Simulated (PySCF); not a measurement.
# What PBE and B3LYP cost for C10H14N6O2

C10H14N6O2 (SMILES Cn1nnc2c(C(=O)NC(C)(C)C)ncn2c1=O) has 32 atoms, and is taken here as neutral and with spin multiplicity 1. An NMR calculation at the B3LYP/pcSseg-1 level (376 basis functions) finished in 9.2 min in PySCF, on 1 thread of an Intel Xeon Platinum 8259CL (Cascade Lake).

Neighbour distances include: N–N 1.24 to 1.35 Å, C–O 1.20 to 1.21 Å, C–N 1.30 to 1.46 Å, C–C 1.39 to 1.54 Å. NMR calculations, run with PySCF 2.14.0 (with in-house routines). Settings: pcSseg-1 (376 functions); density fitting. Each one ran with 1 thread of an Intel Xeon Platinum 8259CL (Cascade Lake).

| Method | Mean C shielding (ppm) | Mean H shielding (ppm) | HOMO–LUMO gap (eV) | Wall time | Notes |
| --- | --- | --- | --- | --- | --- |
| PBE | 95.2 | 28.56 | 2.48 | 14 min |  |
| B3LYP | 92.2 | 28.75 | 4.45 | 9.2 min |  |
| PBE0 | 98.2 | 28.63 | 4.85 | 10 min | also fields on a grid |

No ratio to PBE is drawn for B3LYP or PBE0, because of different settings or possibly different loads on the hosts. A busy host probably lengthened the runs of PBE, B3LYP and PBE0.

Times are wall-clock times, each measured once on a host shared with other jobs, which makes it rough. The results hold for the settings shown, and need not be converged.
